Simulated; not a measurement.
# How long does CCSD(T) take for MgSi4N2H12?

MgSi4N2H12 has 19 atoms, and is taken here as neutral and with spin multiplicity 1. A run at the CCSD(T)/def2-TZVPP level (430 basis functions) took 31 s, on one NVIDIA H100 GPU and 2 threads of an AMD EPYC 7R13 (Zen 3).

Neighbour distances: Mg–Si 2.80 Å, Si–N 1.70 to 1.71 Å, Mg–N 1.92 Å, Si–H 1.49 to 1.52 Å. Single points, run with an electronic-structure code. Hardware for each run: one NVIDIA H100 GPU and 2 threads of an AMD EPYC 7R13 (Zen 3).

| Method | Basis | Energy (hartree) | Correlation energy (hartree) | HOMO–LUMO gap (eV) | Wall time | Notes |
| --- | --- | --- | --- | --- | --- | --- |
| LDA | def2-TZVPP (430 functions) | −1468.40025 | – | 3.67 | 7.5 s |  |
| revPBE-D4 | def2-TZVPP (430 functions) | −1474.69397 | – | 4.01 | 14 s |  |
| B97M-V | def2-TZVPP (430 functions) | −1474.63167 | – | 4.29 | 9.5 s |  |
| r²SCAN-D4 | def2-TZVPP (430 functions) | −1474.79589 | – | 4.49 | 6.5 s | also forces |
| CAM-B3LYP-D4 | def2-TZVPP (430 functions) | −1474.98022 | – | 8.14 | 7.5 s |  |
| HSE06-D4 | def2-TZVPP (430 functions) | −1474.22515 | – | 5.15 | 8.5 s |  |
| PBE0-D4 | def2-TZVPP (430 functions) | −1474.26480 | – | 5.91 | 9.0 s |  |
| B2PLYP | def2-TZVPP (430 functions) | −1474.34731 | – | – | 4.7 s | 23 frozen orbitals |
| MP2 | def2-QZVPP (817 functions) | −1472.75896 | −1.23969 | – | 9.0 s | 23 frozen orbitals |
| RPA@PBE | def2-TZVPP (430 functions) | −1473.35543 | −1.99114 | – | 14 s | 23 frozen orbitals |
| CCSD(T) | def2-TZVPP (430 functions) | −1472.72923 | −1.26288 | – | 31 s | 23 frozen orbitals |

No ratio to LDA/def2-TZVPP is drawn for the higher levels, because of different settings or a GPU on a shared host.

The CCSD(T)/def2-TZVPP run was launched with `dft run in.yaml --threads 2 --pin off --events-out ev --progress --plain --max-ram 32768MiB --backend cuda --devices 0, --max-vram 18GiB`.

Times are wall-clock times, each measured once on a shared host, where other jobs can slow it. Other jobs may have used the GPU too. The times of the program are those of a development build of December 2026. Unless noted, its times include a search for a lower state from other starts. Results belong to these settings; their convergence is not shown here.
